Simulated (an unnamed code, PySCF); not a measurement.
# C2H12Si3: results and run times by method

C2H12Si3 (SMILES C[SiH]([SiH3])C[SiH3]) has 17 atoms, and is taken here as neutral and with spin multiplicity 1. A run at the MP2/def2-TZVPP level (356 basis functions) needed 24 s in the unnamed code, on 2 threads of an Intel Xeon Platinum 8259CL (Cascade Lake).

Neighbour distances: Si–Si 2.36 Å, Si–C 1.89 to 1.90 Å, Si–H 1.51 Å, C–H 1.11 Å. Single points, computed with the unnamed code. Hardware for each run: 2 threads of an Intel Xeon Platinum 8259CL (Cascade Lake).
- MP2 (def2-TZVPP, 356 functions; 17 frozen orbitals): 24 s; energy −950.33632 hartree, correlation energy −0.74266 hartree
- CCSD(T) (def2-SVP, 142 functions; 17 frozen orbitals): 26 s; energy −949.90930 hartree, correlation energy −0.71029 hartree

No cost ratio is given, since the runs differ in settings.

Another geometry was used too. Neighbour distances: Si–Si 2.35 Å, Si–C 1.88 to 1.89 Å, Si–H 1.50 Å, C–H 1.10 Å. NMR calculation with field gradients, run with PySCF 2.14.0 (with in-house routines). Settings: pcSseg-1 (166 functions); density fitting; PBE0. Result: mean C shielding 190.5 ppm, mean H shielding 29.00 ppm, HOMO–LUMO gap 8.12 eV.

Another geometry was used too. Neighbour distances: Si–Si 2.32 Å, Si–C 1.90 to 1.91 Å, Si–H 1.46 to 1.48 Å, C–H 1.09 Å. Single point, run with the unnamed code. Settings: def2-SVP (142 functions); no search from other starts. r²SCAN-D4 took 3.3 s on 2 threads of an Intel Xeon Platinum 8259CL (Cascade Lake). Result: energy −951.44914 hartree, HOMO–LUMO gap 6.81 eV.

The MP2/def2-TZVPP run was launched with `dft run input.yaml --threads 2 --pin off --max-ram 5220MiB --events-out events.jsonl --progress --plain --runs-dir runs`.

Each time is the wall time of a single run on a shared host, where other jobs can slow it. The unnamed code was a development build of December 2026, and later builds may differ in speed. Unless noted, its times include a search for a lower state from other starts. Results belong to these settings; their convergence is not shown here.
